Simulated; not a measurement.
# How long does HSE06 take for GaGe127?

The system is a supercell of composition GaGe127 with a charge of −1 per cell. A run at the HSE06 level (128 atoms, 1×1×1 shifted k mesh) needed 4.0 min, on one NVIDIA GB200 GPU and 8 threads of an Arm Neoverse V2. Every run below took under five minutes.

Cell: 128 atoms, edges of 16.053 Å, angles of 60°, 22.85 Å³ per atom. Single points with forces, populations and analysis of states, computed with an electronic-structure code. Settings: a 1×1×1 shifted k mesh; no spin polarisation; symmetry off. Each run used one NVIDIA GB200 GPU and 8 threads of an Arm Neoverse V2.

| Method | Basis | Gap (eV) | Largest force (eV/Å) | Wall time |
| --- | --- | --- | --- | --- |
| r²SCAN | PAW, 500 eV | 0.54 | 0.063 | 14 s |
| HSE06 | PAW, 420 eV | – | 0.111 | 4.0 min |

No ratio is drawn from the two times, since the runs differ in settings. At one k point in this cell, the results of HSE06 may be off.

The HSE06 run was launched with `dft run in.yaml --threads 8 --pin off --max-ram 118750MiB --runs-dir r --events-out ev --progress --plain --backend cuda --devices 0, --max-vram 170GiB`.

Each time is the wall time of a single run on a host shared with other jobs, which makes it rough. Other jobs may have used the GPU too. The times of the program are those of a development build of December 2026. Gaps lie between the cell's highest filled and lowest empty level on the k mesh. The results hold for the settings shown, and need not be converged.
